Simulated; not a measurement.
# What LDA and revPBE0 cost for CHFO2Sn

CHFO2Sn has 6 atoms, and is taken here with a charge of +1 and with spin multiplicity 2. A run at the revPBE0-D4/ANO-RCC-VTZP level (202 basis functions) finished in 20 s, on 2 threads of an Arm Neoverse V2. Every run below took under a minute.

Neighbour distances: Sn–F 1.97 Å, C–O 1.15 to 1.17 Å, Sn–H 1.78 Å. No bond of normal length joins CO2 and SnHF, which come within 2.68 Å. Single points, run with an electronic-structure code. Settings: unrestricted. Each run used 2 threads of an Arm Neoverse V2.
- LDA (def2-TZVPP, 188 functions; core potential): 12 s; energy −500.76618 hartree
- revPBE0-D4 (ANO-RCC-VTZP, 202 functions): 20 s; energy −6465.28701 hartree

No ratio is drawn from the two times, since the runs differ in settings.

The revPBE0-D4/ANO-RCC-VTZP run was launched with `dft run in.yaml --threads 2 --pin off --events-out ev --progress --plain --max-ram 4352MiB`.

Each time is the wall time of a single run on a host shared with other jobs, which makes it rough. The program was a development build of December 2026, and later builds may differ in speed. Unless noted, its times include a search for a lower state from other starts. Results belong to these settings; their convergence is not shown here.
